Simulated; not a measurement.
# Timings for C3H10AlB: r²SCAN, CCSD(T) and more

C3H10AlB (SMILES B[CH2][AlH][CH2]C) has 15 atoms, and is taken here as neutral and with spin multiplicity 1. A run at the CCSD(T)/def2-SVP level (124 basis functions) took 13 s, on 2 threads of an Intel Xeon at 2.7 GHz.

Neighbour distances include: Al–C 1.96 to 1.99 Å, C–C 1.53 Å, B–C 1.51 Å, Al–H 1.59 Å. Single points, run with an electronic-structure code. Hardware for each run: 2 threads of an Intel Xeon at 2.7 GHz.

| Method | Basis | Energy (hartree) | Correlation energy (hartree) | Wall time | Notes |
| --- | --- | --- | --- | --- | --- |
| MP2 | def2-TZVPP (306 functions) | −386.79161 | −0.71803 | 11 s | 9 frozen orbitals |
| CCSD(T) | def2-SVP (124 functions) | −386.51091 | −0.67722 | 13 s | 9 frozen orbitals |

No cost ratio is given, since the runs differ in settings.

Another geometry was used too. Neighbour distances include: Al–C 2.00 to 2.01 Å, C–C 1.54 Å, B–C 1.53 Å, Al–H 1.55 Å. Single point, computed with an electronic-structure code. Settings: def2-SVP (124 functions); no search from other starts. r²SCAN-D4 took 3.6 s on 2 threads of an Intel Xeon at 2.7 GHz. Result: energy −387.28341 hartree, HOMO–LUMO gap 4.21 eV.

The CCSD(T)/def2-SVP run was launched with `dft run input.yaml --threads 2 --pin off --max-ram 5220MiB --events-out events.jsonl --progress --plain --runs-dir runs`.

Each time is the wall time of a single run on a host shared with other jobs, which makes it rough. The program was a development build of December 2026, and later builds may differ in speed. Unless noted, its times include a search for a lower state from other starts. The results hold for the settings shown, and need not be converged.
